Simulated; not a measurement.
Timings for CH4NO: PBE, CCSD(T) and more

CH4NO (SMILES N[CH-]O) has 7 atoms, and is taken here with a charge of −1 and with spin multiplicity 1. A run at the CCSD(T)/def2-SVPD level (95 basis functions) took 20 s, on 1 thread of an AMD EPYC (Zen 3). Every run below took under a minute.

Neighbour distances at the start include: C–O 1.52 Å, C–N 1.51 Å, O–H 0.96 Å, N–H 1.02 to 1.03 Å. Geometry optimisations, computed with an electronic-structure code.

Method   Basis                    Energy (hartree)  Wall time  Hardware
PBE      6-31G (35 functions)     −170.10892        12 s       1 thread, Arm Neoverse V2
revPBE   def2-SVP (62 functions)  −170.19443        5.5 s      1 thread, Intel Xeon 6975P-C (Granite Rapids)
PBE0-D4  cc-pVDZ (62 functions)   −170.19187        17 s       1 thread, Arm Neoverse V1

No ratio to PBE/6-31G is drawn for PBE0-D4/cc-pVDZ, since the runs differ in hardware and settings.

Another geometry was used too. Neighbour distances include: C–O 1.46 Å, C–N 1.44 Å, O–H 0.98 Å, N–H 1.02 to 1.05 Å. Single points, run with an electronic-structure code. Each one ran with 1 thread of an AMD EPYC (Zen 3).

Method   Basis                        Energy (hartree)  Correlation energy (hartree)  Wall time  Notes
MP2      def2-TZVPPD (182 functions)  −170.12237        −0.66074                      9.6 s      3 frozen orbitals
CCSD(T)  def2-SVPD (95 functions)     −169.86424        −0.59493                      20 s       3 frozen orbitals

No ratio is drawn from the two times, since the runs differ in settings.

Another geometry was used too. Neighbour distances include: C–O 1.49 Å, C–N 1.48 Å, O–H 0.97 Å, N–H 1.02 to 1.04 Å. Single point, computed with an electronic-structure code. Settings: def2-SVPD (95 functions); no search from other starts. r²SCAN-D4 took 5.1 s on 1 thread of an AMD EPYC (Zen 3). Result: energy −170.19699 hartree.

The CCSD(T)/def2-SVPD run was launched with:
    dft run input.yaml --threads 1 --pin off --max-ram 2610MiB --events-out events.jsonl --progress --plain --runs-dir runs

Each time is the wall time of a single run on a shared host, where other jobs can slow it. The times of the program are those of a development build of December 2026. Unless noted, its times include a search for a lower state from other starts. Results belong to these settings; their convergence is not shown here.
